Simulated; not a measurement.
Timings for C3H7BSi: BLYP, CCSD(T) and more

C3H7BSi has 12 atoms, and is taken here as neutral and with spin multiplicity 1. A run at the CCSD(T)/def2-TZVPP level (264 basis functions) finished in 2.6 min, on 4 threads of an Arm Neoverse V1. Every run below took under five minutes.

Neighbour distances include: Si–C 1.83 Å, C–C 1.24 to 1.40 Å, B–C 1.69 to 1.89 Å, Si–H 1.48 Å. Single points, computed with an electronic-structure code. Each one ran with 4 threads of an Arm Neoverse V1.

Method     Basis                       Energy (hartree)  Correlation energy (hartree)  HOMO–LUMO gap (eV)  Dipole (D)  Wall time  Notes
BLYP-D4    def2-TZVPP (264 functions)  −432.78862        –                             5.16                –           2.8 s
revPBE-D4  def2-TZVPP (264 functions)  −432.77501        –                             5.15                –           2.4 s
B97M-V     def2-TZVPP (264 functions)  −432.79074        –                             5.61                –           12 s
r²SCAN-D4  def2-TZVPP (264 functions)  −432.73156        –                             5.55                1.40        6.0 s      also forces
BHLYP-D4   def2-TZVPP (264 functions)  −432.76657        –                             9.49                –           3.5 s
HSE06-D4   def2-TZVPP (264 functions)  −432.52988        –                             6.51                –           3.6 s
PBE0-D4    def2-TZVPP (264 functions)  −432.54624        –                             7.29                –           3.2 s
PBE-QIDH   def2-TZVPP (264 functions)  −432.43052        –                             –                   –           7.0 s      9 frozen orbitals
MP2        def2-QZVPP (508 functions)  −432.04745        −0.76540                      –                   –           28 s       9 frozen orbitals
RPA@PBE    def2-TZVPP (264 functions)  −432.44651        −1.23264                      –                   –           6.5 s      9 frozen orbitals
CCSD(T)    def2-TZVPP (264 functions)  −432.06560        −0.79895                      –                   –           2.6 min    9 frozen orbitals

With matching settings and hardware, PBE-QIDH/def2-TZVPP took about 2.5 times as long as BLYP-D4/def2-TZVPP, RPA@PBE/def2-TZVPP about 2.4 times and CCSD(T)/def2-TZVPP about 57 times. No ratio to BLYP-D4/def2-TZVPP is drawn for r²SCAN-D4/def2-TZVPP or MP2/def2-QZVPP, since the runs differ in settings.

The CCSD(T)/def2-TZVPP run was launched with:
    dft run in.yaml --threads 4 --pin off --events-out ev --progress --plain --max-ram 10444MiB

Times are wall-clock times, each measured once on a host shared with other jobs, which makes it rough. The program was a development build of December 2026, and later builds may differ in speed. Unless noted, its times include a search for a lower state from other starts. Results belong to these settings; their convergence is not shown here.
